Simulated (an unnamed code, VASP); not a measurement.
# How long does HSE06 take for Ga4AsP3?

The system is a crystal of composition Ga4AsP3. A run at the HSE06 level (8 atoms, 4×4×2 k mesh) needed 1.8 min in the unnamed code, on 4 threads of an Arm Neoverse V1.

Cell: 8 atoms, space group P-4m2, edges of 3.894, 3.894 and 10.999 Å, angles of 90°, 20.85 Å³ per atom. Single points with forces, stress and bands on a path, run with the unnamed code. Settings: no spin polarisation. Hardware for each run: 4 threads of an Arm Neoverse V1.

| Method | Basis | k mesh | Gap (eV) | Pressure (GPa) | Largest force (eV/Å) | Wall time |
| --- | --- | --- | --- | --- | --- | --- |
| PBE | PAW, 420 eV | 6×6×2 | 1.42 | 2.6 | 0.057 | 17 s |
| r²SCAN | PAW, 500 eV | 6×6×2 | 1.71 | 0.0 | 0.001 | 11 s |
| HSE06 | PAW, 420 eV | 4×4×2 | 2.08 | 0.8 | 0.006 | 1.8 min |
| PBE0 | PAW, 420 eV | 4×4×2 | 2.74 | 0.5 | 0.006 | 1.8 min |

No ratio to PBE is drawn for r²SCAN, HSE06 or PBE0, since the runs differ in settings.

Starting cell: 8 atoms, space group P-4m2, edges of 3.937, 3.937 and 11.116 Å, angles of 90°, 21.54 Å³ per atom. Relaxation of cell and atoms, run with VASP 6.6.1. Settings: plane waves to 600 eV with PAW (As, Ga_d, P); a 6×6×2 k mesh; no spin polarisation. Result: relaxed volume 20.84 Å³/atom, gap 1.71 eV.

The HSE06 run was launched with `dft run input.yaml --threads 4 --pin off --max-ram 6451MiB --backend cpu --events-out ev --progress --plain --runs-dir out`.

Times are wall-clock times, each measured once on a host shared with other jobs, which makes it rough. The times of the unnamed code are those of a development build of December 2026. Gaps are read on the k mesh, which can miss the band edges. Results belong to these settings; their convergence is not shown here.
